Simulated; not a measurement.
# CHBSe: results and run times by method

CHBSe (SMILES B#C[SeH]) has 4 atoms, and is taken here as neutral and with spin multiplicity 1. A run at the CCSD(T)/def2-TZVPP level (124 basis functions) finished in 21 s, on 2 threads of an Arm Neoverse V1.

Neighbour distances: C–Se 1.75 Å, B–C 1.44 Å, Se–H 1.50 Å. Single points, computed with an electronic-structure code. Settings: def2-TZVPP (124 functions). Hardware for each run: 2 threads of an Arm Neoverse V1.

| Method | Energy (hartree) | Correlation energy (hartree) | HOMO–LUMO gap (eV) | Wall time | Notes |
| --- | --- | --- | --- | --- | --- |
| PBE-D4 | −2464.47049 | – | – | 1.9 s |  |
| r²SCAN-D4 | −2464.85906 | – | – | 4.7 s |  |
| B3LYP-D4 | −2464.95549 | – | – | 1.8 s |  |
| PBE0-D4 | −2464.53816 | – | 2.27 | 1.7 s |  |
| ωB97M-V | −2464.74273 | – | – | 6.5 s |  |
| CCSD(T) | −2463.32801 | −0.56076 | – | 21 s | 11 frozen orbitals |

At the same numerical settings on the same kind of machine, r²SCAN-D4 took about 2.4 times as long as PBE-D4, ωB97M-V about 3.3 times and CCSD(T) about 11 times. The T1 diagnostic reaches 0.064, so coupled cluster is less dependable here than usual.

The CCSD(T) run was launched with `dft run in.yaml --threads 2 --pin off --events-out ev --progress --plain --max-ram 4352MiB`.

Times are wall-clock times, each measured once on a host shared with other jobs, which makes it rough. The times of the program are those of a development build of December 2026. Unless noted, its times include a search for a lower state from other starts. The results hold for the settings shown, and need not be converged.
